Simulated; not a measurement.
# The cost of calculations on SrZrN2

The system is a crystal of composition SrZrN2. A run at the HSE06 level (4 atoms, 6×6×4 k mesh) finished in 38 s, on 2 threads of an Arm Neoverse V1.

Cell: 4 atoms, space group P4/mmm, edges of 3.470, 3.470 and 4.831 Å, angles of 90°, 14.55 Å³ per atom. Single points with forces and stress, run with an electronic-structure code. Settings: no spin polarisation. Each run used 2 threads of an Arm Neoverse V1.

| Method | Basis | k mesh | Gap (eV) | Pressure (GPa) | Wall time | Notes |
| --- | --- | --- | --- | --- | --- | --- |
| PBE | PAW, 420 eV | 8×8×6 | none | 1.0 | 3.4 s | also bands on a path |
| r²SCAN | PAW, 500 eV | 8×8×6 | none | 0.0 | 7.2 s | also bands on a path |
| HSE06 | PAW, 420 eV | 6×6×4 | none | −1.9 | 38 s |  |

No ratio to PBE is drawn for r²SCAN or HSE06, since the runs differ in settings.

Starting cell: 4 atoms, space group P4/mmm, edges of 3.474, 3.474 and 4.852 Å, angles of 90°, 14.64 Å³ per atom. Relaxation of cell and atoms, run with an electronic-structure code. Settings: plane waves to 500 eV with PAW; a 6×6×6 k mesh; no spin polarisation. r²SCAN took 17 s on 2 threads of an Arm Neoverse V1. Result: relaxed volume 14.55 Å³/atom, no gap.

The HSE06 run was launched with `dft run input.yaml --threads 2 --pin off --max-ram 2211MiB --backend cpu --events-out ev --progress --plain --runs-dir out`.

Each time is the wall time of a single run on a host shared with other jobs, which makes it rough. The times of the program are those of a development build of December 2026. Results belong to these settings; their convergence is not shown here.
